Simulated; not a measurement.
# The cost of calculations on C2H9BO

C2H9BO (SMILES C[BH-](C)[OH2+]) has 13 atoms, and is taken here as neutral and with spin multiplicity 1. A run at the CCSD(T)/def2-SVP level (101 basis functions) needed 3.6 s, on 2 threads of an Intel Xeon 6975P-C (Granite Rapids). Every run below took under ten seconds.

Neighbour distances include: B–O 1.74 Å, B–C 1.60 to 1.61 Å, O–H 0.97 Å, C–H 1.10 to 1.11 Å. Single points, run with an electronic-structure code. Each one ran with 2 threads of an Intel Xeon 6975P-C (Granite Rapids).
- PBE0 (def2-TZVPD, 232 functions; also forces): 3.6 s; energy −181.55655 hartree, HOMO–LUMO gap 7.03 eV, dipole 3.61 D
- MP2 (def2-TZVPP, 250 functions; 4 frozen orbitals): 3.0 s; energy −181.33385 hartree, correlation energy −0.74145 hartree
- CCSD(T) (def2-SVP, 101 functions; 4 frozen orbitals): 3.6 s; energy −181.05329 hartree, correlation energy −0.66762 hartree

No ratio to PBE0/def2-TZVPD is drawn for MP2/def2-TZVPP or CCSD(T)/def2-SVP, since the runs differ in settings.

Another geometry was used too. Neighbour distances include: B–O 1.73 Å, B–C 1.61 to 1.62 Å, O–H 0.96 Å, C–H 1.09 Å. Single point, computed with an electronic-structure code. Settings: def2-SVP (101 functions); no search from other starts. r²SCAN-D4 took 0.78 s on 2 threads of an Intel Xeon 6975P-C (Granite Rapids). Result: energy −181.45597 hartree, HOMO–LUMO gap 6.77 eV.

The CCSD(T)/def2-SVP run was launched with `dft run input.yaml --threads 2 --pin off --max-ram 5220MiB --events-out events.jsonl --progress --plain --runs-dir runs`.

Each time is the wall time of a single run on a host shared with other jobs, which makes it rough. The times of the program are those of a development build of December 2026. Unless noted, its times include a search for a lower state from other starts. Results belong to these settings; their convergence is not shown here.
